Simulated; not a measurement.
# How long does CCSD(T) take for CH9BOSi3?

CH9BOSi3 (SMILES [SiH3][SiH]1[BH2-][O+]=C[SiH2]1) has 15 atoms, and is taken here as neutral and with spin multiplicity 1. A run at the CCSD(T)/def2-SVP level (141 basis functions) took 55 s, on 2 threads of an Intel Xeon at 2.5 GHz (Skylake/Cascade Lake). Every run below took under a minute.

Neighbour distances include: Si–Si 2.34 Å, Si–C 1.94 Å, B–Si 2.06 Å, C–O 1.25 Å. Single points, run with an electronic-structure code. Each run used 2 threads of an Intel Xeon at 2.5 GHz (Skylake/Cascade Lake).

| Method | Basis | Energy (hartree) | Correlation energy (hartree) | Wall time | Notes |
| --- | --- | --- | --- | --- | --- |
| MP2 | def2-TZVPP (345 functions) | −1010.36386 | −0.87590 | 44 s | 18 frozen orbitals |
| CCSD(T) | def2-SVP (141 functions) | −1009.83597 | −0.81638 | 55 s | 18 frozen orbitals |

No cost ratio is given, since the runs differ in settings.

Another geometry was used too. Neighbour distances include: Si–Si 2.32 to 2.38 Å, Si–C 1.88 Å, B–Si 2.05 Å, C–O 1.26 Å. Single point, computed with an electronic-structure code. Settings: def2-SVP (141 functions); no search from other starts. r²SCAN-D4 took 8.1 s on 2 threads of an Intel Xeon at 2.5 GHz (Skylake/Cascade Lake). Result: energy −1011.48595 hartree, HOMO–LUMO gap 2.23 eV.

The CCSD(T)/def2-SVP run was launched with `dft run input.yaml --threads 2 --pin off --max-ram 5220MiB --events-out events.jsonl --progress --plain --runs-dir runs`.

Each time is the wall time of a single run on a shared host, where other jobs can slow it. The program was a development build of December 2026, and later builds may differ in speed. Unless noted, its times include a search for a lower state from other starts. Results belong to these settings; their convergence is not shown here.
